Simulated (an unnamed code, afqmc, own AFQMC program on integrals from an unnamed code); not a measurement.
# ZrSi at 15 levels of theory: results, times and hardware

ZrSi has 2 atoms, and is taken here with a charge of +1 and with spin multiplicity 6, which need not be its ground state. A run at the AFQMC/HF/def2-TZVP level (77 basis functions) finished in afqmc, on one NVIDIA H100 GPU and 2 threads of an AMD EPYC 7R13 (Zen 3), building on an earlier run.

Neighbour distances: Zr–Si 2.52 Å. The geometry need not be a minimum. Single points, run with the unnamed code. Settings: core potential.

| Method | Basis | Energy (hartree) | Correlation energy (hartree) | Wall time | Hardware | Notes |
| --- | --- | --- | --- | --- | --- | --- |
| PBE | def2-SVP (49 functions) | −335.88044 | – | 8.5 s | 1 thread, AMD EPYC 7R13 (Zen 3) | unrestricted |
| r²SCAN | def2-SVP (49 functions) | −336.01534 | – | 28 s | 1 thread, AMD EPYC 7R13 (Zen 3) | unrestricted |
| HF | def2-SVP (49 functions) | −335.03393 | – | 1.6 s | 1 thread, AMD EPYC 7R13 (Zen 3) | unrestricted |
| B3LYP | def2-SVP (49 functions) | −336.04324 | – | 2.2 s | 1 thread, AMD EPYC 7R13 (Zen 3) | unrestricted |
| PBE0 | def2-SVP (49 functions) | −335.88434 | – | 2.3 s | 1 thread, AMD EPYC 7R13 (Zen 3) | unrestricted |
| ωB97M-V | def2-SVP (49 functions) | −335.90508 | – | 12 s | 1 thread, AMD EPYC 7R13 (Zen 3) | unrestricted |
| B2PLYP | def2-SVP (49 functions) | −335.72706 | – | 3.9 s | 1 thread, AMD EPYC 7R13 (Zen 3) | 9 frozen orbitals; unrestricted |
| MP2 | def2-SVP (49 functions) | −335.11382 | −0.08388 | 4.1 s | 1 thread, Arm Neoverse V1 | 9 frozen orbitals; restricted open-shell |
| RPA@PBE | def2-SVP (49 functions) | −335.22222 | −0.21210 | 14 s | 1 thread, AMD EPYC 7R13 (Zen 3) | 9 frozen orbitals; unrestricted |
| SC-NEVPT2(7,7) | def2-SVP (49 functions) | −335.10934 | – | 12 s | 1 thread, Arm Neoverse V1 | frozen core; restricted open-shell |
| CCSD(T) | def2-SVP (49 functions) | −335.14290 | −0.10897 | 9.0 s | 1 thread, AMD EPYC 7R13 (Zen 3) | 9 frozen orbitals; unrestricted |
| CCSD(T) | def2-QZVPP (151 functions) | −335.29499 | −0.13515 | 24 s | 1 × NVIDIA H100 + 1 thread, AMD EPYC 7R13 (Zen 3) | 9 frozen orbitals; unrestricted |
| CCSDT | def2-SVP (49 functions) | −335.14432 | −0.11039 | 66 s | 1 thread, Arm Neoverse V1 | 9 frozen orbitals; unrestricted; no search from other starts; also forces |
| CCSDT(Q) | def2-SVP (49 functions) | −335.14471 | −0.11079 | 20 s | 1 thread, AMD EPYC 7R13 (Zen 3) | 9 frozen orbitals; unrestricted |
| CCSDTQ | def2-SVP (49 functions) | −335.14239 | −0.11245 | 25 s | 1 × NVIDIA H100 + 2 threads, AMD EPYC 7R13 (Zen 3) | 9 frozen orbitals; restricted open-shell |

No ratio to PBE/def2-SVP is drawn for the higher levels, because of different hardware or settings or searches for a lower state. CCSDT(Q)/def2-SVP lies 1.81 millihartree below CCSD(T)/def2-SVP. The T1 diagnostic reaches 0.048, so coupled cluster is less dependable here than usual.

The geometry is the same as above. Single point, computed with afqmc (an in-house AFQMC program). Settings: def2-TZVP (77 functions); unrestricted; 7 correlated electrons; integrals made beforehand. AFQMC/HF (phaseless, with the HF trial state; statistical error 0.79 millihartree) on one NVIDIA H100 GPU and 2 threads of an AMD EPYC 7R13 (Zen 3): energy −335.26542 hartree.

The AFQMC/HF/def2-TZVP run was launched with `afqmc ham --method phaseless --trial hf --walkers 3800 --populations 20 --least-time 40 --time-step 0.005 --steps-per-block 20 --equilibration-blocks 160 --max-blocks 4000 --target-error 0.0008 --factor-cut 1e-05 --start spin_pure --seed 3926 --taylor-order 6`.

Times are wall-clock times, each measured once on a shared host, where other jobs can slow it. Other jobs may have used the GPU too. The times of the unnamed code are those of a development build of December 2026. Unless noted, its times include a search for a lower state from other starts. Results belong to these settings; their convergence is not shown here.
